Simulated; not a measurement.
C2H6FGaS at 12 levels of theory: results, times and hardware

C2H6FGaS (SMILES C[S][Ga]([CH3])[F]) has 11 atoms, and is taken here as neutral and with spin multiplicity 1. A run at the CCSD(T)/def2-TZVPP level (267 basis functions) finished in 80 s, on 4 threads of an AMD EPYC 9R45 (Zen 5). Every run below took under five minutes.

Neighbour distances include: Ga–S 2.19 Å, Ga–F 1.76 Å, Ga–C 1.95 Å, C–S 1.82 Å. Single points, computed with an electronic-structure code. Hardware for each run: 4 threads of an AMD EPYC 9R45 (Zen 5).

Method      Basis                       Energy (hartree)  Correlation energy (hartree)  HOMO–LUMO gap (eV)  Dipole (D)  Wall time  Notes
BLYP-D4     def2-TZVPP (267 functions)  −2502.91979       –                             4.51                –           0.90 s
revPBE-D4   def2-TZVPP (267 functions)  −2502.64110       –                             4.67                –           0.90 s
B97M-V      def2-TZVPP (267 functions)  −2502.38467       –                             5.03                –           3.1 s
r²SCAN-D4   def2-TZVPP (267 functions)  −2502.76549       –                             5.11                4.00        1.8 s      also forces
HF          def2-TZVP (214 functions)   −2515.77280       –                             –                   –           0.60 s     scalar-relativistic
HSE06-D4    def2-TZVPP (267 functions)  −2502.29375       –                             5.81                –           1.6 s
PBE0-D4     def2-TZVPP (267 functions)  −2502.31113       –                             6.57                –           1.4 s
r²SCANh-D4  def2-TZVPP (267 functions)  −2502.74442       –                             5.82                –           2.1 s
PBE-QIDH    def2-TZVPP (267 functions)  −2501.86172       –                             –                   –           2.4 s      17 frozen orbitals
MP2         def2-QZVPP (510 functions)  −2501.00171       −1.31707                      –                   –           10 s       17 frozen orbitals
RPA@PBE     def2-TZVPP (267 functions)  −2501.15917       −1.61191                      –                   –           2.0 s      17 frozen orbitals
CCSD(T)     def2-TZVPP (267 functions)  −2500.70638       −1.08172                      –                   –           80 s       17 frozen orbitals

At the same numerical settings on the same kind of machine, PBE-QIDH/def2-TZVPP took about 0.77 times as long as B97M-V/def2-TZVPP, RPA@PBE/def2-TZVPP about 0.66 times and CCSD(T)/def2-TZVPP about 26 times. A ratio under one can come from fewer iterations or a quieter host. No ratio to B97M-V/def2-TZVPP is drawn for MP2/def2-QZVPP, since the runs differ in settings.

The CCSD(T)/def2-TZVPP run was launched with:
    dft run in.yaml --threads 4 --pin off --events-out ev --progress --plain --max-ram 10444MiB

Times are wall-clock times, each measured once on a shared host, where other jobs can slow it. The program was a development build of December 2026, and later builds may differ in speed. Unless noted, its times include a search for a lower state from other starts. Results belong to these settings; their convergence is not shown here.
